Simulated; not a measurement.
# Al2H2Cl2F2: results and run times by method

Al2H2Cl2F2 has 8 atoms, and is taken here as neutral and with spin multiplicity 1. A run at the CCSD(T)/def2-SVP level (110 basis functions) needed 7.5 s, on 2 threads of an Arm Neoverse V2. Every run below took under ten seconds.

Neighbour distances: Al–Cl 2.08 to 2.36 Å, Al–Al 2.99 Å, Al–F 1.65 to 1.85 Å, Al–H 1.57 Å. Single points, computed with an electronic-structure code. Each run used 2 threads of an Arm Neoverse V2.
- MP2 (def2-TZVPP, 258 functions; 22 frozen orbitals): 6.0 s; energy −1604.39987 hartree, correlation energy −1.03965 hartree
- CCSD(T) (def2-SVP, 110 functions; 22 frozen orbitals): 7.5 s; energy −1603.44602 hartree, correlation energy −0.82287 hartree

No cost ratio is given, since the runs differ in settings.

The CCSD(T)/def2-SVP run was launched with `dft run input.yaml --threads 2 --pin off --max-ram 5220MiB --events-out events.jsonl --progress --plain --runs-dir runs`.

Each time is the wall time of a single run on a shared host, where other jobs can slow it. The times of the program are those of a development build of December 2026. Unless noted, its times include a search for a lower state from other starts. The results hold for the settings shown, and need not be converged.
